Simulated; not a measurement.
# SiSbNH6S at 2 levels of theory: results, times and hardware

SiSbNH6S (SMILES N[SiH2][S][SbH2]) has 10 atoms, and is taken here as neutral and with spin multiplicity 3, which need not be its ground state. A run at the PBE0/def2-TZVPD level (236 basis functions) took 4.1 min, on 2 threads of an AMD EPYC (Zen 3).

Neighbour distances include: Sb–S 2.46 Å, Si–S 2.17 Å, Si–N 1.72 Å, Sb–H 1.73 Å. Single point, computed with an electronic-structure code. Settings: def2-TZVPD (236 functions); unrestricted; core potential. PBE0 took 4.1 min on 2 threads of an AMD EPYC (Zen 3). Result: energy −985.94124 hartree.

Another geometry was used too. Neighbour distances include: Sb–S 2.41 Å, Si–S 2.14 Å, Si–N 1.73 Å, Sb–H 1.70 to 1.71 Å. Single point, computed with an electronic-structure code. Settings: def2-SVP (106 functions); unrestricted; no search from other starts; core potential. r²SCAN-D4 took 14 s on 2 threads of an AMD EPYC (Zen 3). Result: energy −985.95335 hartree.

The PBE0/def2-TZVPD run was launched with `dft run input.yaml --threads 2 --pin off --max-ram 4350MiB --events-out events.jsonl --progress --plain --runs-dir runs`.

Times are wall-clock times, each measured once on a host shared with other jobs, which makes it rough. The times of the program are those of a development build of December 2026. Unless noted, its times include a search for a lower state from other starts. Results belong to these settings; their convergence is not shown here.
